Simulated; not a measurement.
# What HF and r²SCAN cost for CH4FInSi

CH4FInSi has 8 atoms, and is taken here as neutral and with spin multiplicity 1. A run at the r²SCAN-D4/def2-SVP level (92 basis functions) took 3.0 s, on 1 thread of an Intel Xeon Platinum 8259CL (Cascade Lake). Every run below took under ten seconds.

Neighbour distances: In–Si 2.97 Å, In–F 2.10 Å, Si–C 1.76 Å, C–H 1.08 Å. No bond of normal length joins CH2FInSi, H and H, which come within 0.82 Å. Single points, run with an electronic-structure code. Each run used 1 thread of an Intel Xeon Platinum 8259CL (Cascade Lake).

| Method | Basis | Energy (hartree) | HOMO–LUMO gap (eV) | Wall time | Notes |
| --- | --- | --- | --- | --- | --- |
| r²SCAN-D4 | def2-SVP (92 functions) | −619.68360 | 2.43 | 3.0 s | no search from other starts; core potential |
| HF | STO-3G (50 functions) | −6106.00673 | – | 1.4 s |  |

No cost ratio is given, since the runs differ in settings.

The r²SCAN-D4/def2-SVP run was launched with `dft run input.yaml --threads 1 --pin off --max-ram 2610MiB --events-out events.jsonl --progress --plain --runs-dir runs`.

Each time is the wall time of a single run on a host shared with other jobs, which makes it rough. The times of the program are those of a development build of December 2026. Unless noted, its times include a search for a lower state from other starts. Results belong to these settings; their convergence is not shown here.
